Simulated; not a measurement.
Timings for CH3BBrFSi: HF and r²SCAN

CH3BBrFSi (SMILES BC=[Si](F)Br) has 8 atoms, and is taken here as neutral and with spin multiplicity 1. A run at the r²SCAN-D4/def2-SVP level (107 basis functions) took 2.0 s, on 2 threads of an Arm Neoverse V1. Every run below took under ten seconds.

Neighbour distances include: Si–Br 2.20 Å, Si–F 1.60 Å, Si–C 1.77 Å, B–C 1.51 Å. Single points, computed with an electronic-structure code. Hardware for each run: 2 threads of an Arm Neoverse V1.

Method     Basis                     Energy (hartree)  Wall time  Notes
r²SCAN-D4  def2-SVP (107 functions)  −3027.64610       2.0 s      no search from other starts
HF         STO-3G (45 functions)     −2991.81256       0.22 s

No cost ratio is given, since the runs differ in settings.

The r²SCAN-D4/def2-SVP run was launched with:
    dft run input.yaml --threads 2 --pin off --max-ram 4350MiB --events-out events.jsonl --progress --plain --runs-dir runs

Times are wall-clock times, each measured once on a shared host, where other jobs can slow it. The times of the program are those of a development build of December 2026. Unless noted, its times include a search for a lower state from other starts. The results hold for the settings shown, and need not be converged.
